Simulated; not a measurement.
# What PBE and CCSD(T) cost for C2H8B2O

C2H8B2O (SMILES CBCBO) has 13 atoms, and is taken here as neutral and with spin multiplicity 1. A run at the CCSD(T)/def2-TZVPP level (267 basis functions) finished in 3.0 min, on 4 threads of an Arm Neoverse V1. Every run below took under five minutes.

Neighbour distances include: B–O 1.35 Å, B–C 1.56 to 1.57 Å, O–H 0.96 Å, C–H 1.09 to 1.10 Å. Single points, run with an electronic-structure code. Hardware for each run: 4 threads of an Arm Neoverse V1.

| Method | Basis | Energy (hartree) | Correlation energy (hartree) | HOMO–LUMO gap (eV) | Dipole (D) | Wall time | Notes |
| --- | --- | --- | --- | --- | --- | --- | --- |
| PBE-D4 | def2-TZVPP (267 functions) | −205.80152 | – | 5.06 | 2.05 | 2.7 s | also forces |
| r²SCAN-D4 | def2-TZVPP (267 functions) | −205.95965 | – | 5.69 | 2.08 | 4.9 s | also forces |
| PBE0-D4 | def2-TZVPP (267 functions) | −205.83340 | – | 7.42 | – | 2.8 s |  |
| ωB97M-V | def2-TZVPP (267 functions) | −205.98059 | – | 11.69 | 2.07 | 11 s | also forces |
| ωB97X-V | def2-TZVPP (267 functions) | −206.02383 | – | 12.05 | – | 7.5 s |  |
| B2PLYP | def2-TZVPP (267 functions) | −205.90203 | – | – | – | 5.5 s | 5 frozen orbitals |
| MP2 | def2-QZVPP (525 functions) | −205.62111 | −0.84752 | – | – | 26 s | 5 frozen orbitals |
| CCSD(T) | def2-TZVPP (267 functions) | −205.63606 | −0.87242 | – | – | 3.0 min | 5 frozen orbitals |

On like hardware and at like settings, r²SCAN-D4/def2-TZVPP took about 1.8 times as long as PBE-D4/def2-TZVPP, and ωB97M-V/def2-TZVPP about 4.1 times. No ratio to PBE-D4/def2-TZVPP is drawn for the other higher levels, since the runs differ in settings.

The CCSD(T)/def2-TZVPP run was launched with `dft run in.yaml --threads 4 --pin off --events-out ev --progress --plain --max-ram 10444MiB`.

Each time is the wall time of a single run on a host shared with other jobs, which makes it rough. The program was a development build of December 2026, and later builds may differ in speed. Unless noted, its times include a search for a lower state from other starts. Results belong to these settings; their convergence is not shown here.
